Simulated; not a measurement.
CH4N2Sn at 2 levels of theory: results, times and hardware

CH4N2Sn has 8 atoms, and is taken here as neutral and with spin multiplicity 3, which need not be its ground state. A run at the CAM-B3LYP/def2-TZVPD level (203 basis functions) finished in 41 s, on 2 threads of an Arm Neoverse V1. Every run below took under a minute.

Neighbour distances: Sn–N 2.43 Å, C–N 1.20 to 1.23 Å, Sn–H 1.78 Å, N–H 1.01 Å. Single points, computed with an electronic-structure code. Settings: unrestricted; core potential. Hardware for each run: 2 threads of an Arm Neoverse V1.

Method     Basis                       Energy (hartree)  Dipole (D)  Wall time  Notes
B3LYP5     def2-SVPD (124 functions)   −363.96423        –           7.5 s
CAM-B3LYP  def2-TZVPD (203 functions)  −364.13613        3.86        41 s       also forces

No ratio is drawn from the two times, since the runs differ in settings.

The CAM-B3LYP/def2-TZVPD run was launched with:
    dft run in.yaml --threads 2 --pin off --events-out ev --progress --plain --max-ram 4352MiB

Times are wall-clock times, each measured once on a shared host, where other jobs can slow it. The times of the program are those of a development build of December 2026. Unless noted, its times include a search for a lower state from other starts. Results belong to these settings; their convergence is not shown here.
